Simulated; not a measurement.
# C2H7FSSn at 8 levels of theory: results, times and hardware

C2H7FSSn has 12 atoms, and is taken here with a charge of +1 and with spin multiplicity 2. A run at the CCSD(T)/def2-TZVPP level (283 basis functions) finished in 28 s, on one NVIDIA H100 GPU and 2 threads of an AMD EPYC 7R13 (Zen 3). Every run below took under a minute.

Neighbour distances include: Sn–S 2.38 Å, Sn–F 1.93 Å, Sn–C 2.12 Å, C–S 1.82 Å. Single points, computed with an electronic-structure code. Settings: unrestricted; core potential. Each one ran with one NVIDIA H100 GPU and 2 threads of an AMD EPYC 7R13 (Zen 3).

| Method | Basis | Energy (hartree) | Correlation energy (hartree) | Wall time | Notes |
| --- | --- | --- | --- | --- | --- |
| PBE-D4 | def2-TZVPP (283 functions) | −792.20192 | – | 10 s |  |
| r²SCAN-D4 | def2-TZVPP (283 functions) | −792.54218 | – | 6.5 s |  |
| B3LYP-D4 | def2-TZVPP (283 functions) | −792.68502 | – | 8.5 s |  |
| PBE0-D4 | def2-TZVPP (283 functions) | −792.25230 | – | 9.0 s |  |
| ωB97M-V | def2-TZVPP (283 functions) | −792.42127 | – | 11 s |  |
| B2PLYP | def2-TZVPP (283 functions) | −792.10427 | – | 9.0 s | 12 frozen orbitals |
| MP2 | def2-QZVPP (533 functions) | −791.34359 | −1.34397 | 17 s | 12 frozen orbitals |
| CCSD(T) | def2-TZVPP (283 functions) | −791.13014 | −1.15367 | 28 s | 12 frozen orbitals |

No ratio to PBE-D4/def2-TZVPP is drawn for the higher levels, because of different settings or searches for a lower state.

The CCSD(T)/def2-TZVPP run was launched with `dft run in.yaml --threads 2 --pin off --events-out ev --progress --plain --max-ram 32768MiB --backend cuda --devices 0, --max-vram 18GiB`.

Times are wall-clock times, each measured once on a shared host, where other jobs can slow it. Other jobs may have used the GPU too. The times of the program are those of a development build of December 2026. Unless noted, its times include a search for a lower state from other starts. Results belong to these settings; their convergence is not shown here.
